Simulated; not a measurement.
# How long does PBE0 take for CaGeNH2F?

CaGeNH2F (SMILES [F][Ca-]1[NH+]=[GeH]1) has 6 atoms, and is taken here as neutral and with spin multiplicity 3, which need not be its ground state. A run at the PBE0/def2-TZVPD level (185 basis functions) took 22 s, on 2 threads of an Arm Neoverse V1. Every run below took under a minute.

Neighbour distances include: Ca–Ge 2.96 Å, Ge–N 1.82 Å, Ca–F 1.96 Å, Ca–N 2.23 Å. Single point, computed with an electronic-structure code. Settings: def2-TZVPD (185 functions); unrestricted. PBE0 took 22 s on 2 threads of an Arm Neoverse V1. Result: energy −2909.86426 hartree.

Another geometry was used too. Neighbour distances include: Ca–Ge 2.87 Å, Ge–N 1.76 Å, Ca–F 1.88 Å, Ca–N 2.11 Å. Single point, computed with an electronic-structure code. Settings: def2-SVP (94 functions); unrestricted; no search from other starts. r²SCAN-D4 took 5.4 s on 2 threads of an Arm Neoverse V1. Result: energy −2909.79696 hartree.

The PBE0/def2-TZVPD run was launched with `dft run input.yaml --threads 2 --pin off --max-ram 4350MiB --events-out events.jsonl --progress --plain --runs-dir runs`.

Times are wall-clock times, each measured once on a host shared with other jobs, which makes it rough. The program was a development build of December 2026, and later builds may differ in speed. Unless noted, its times include a search for a lower state from other starts. The results hold for the settings shown, and need not be converged.
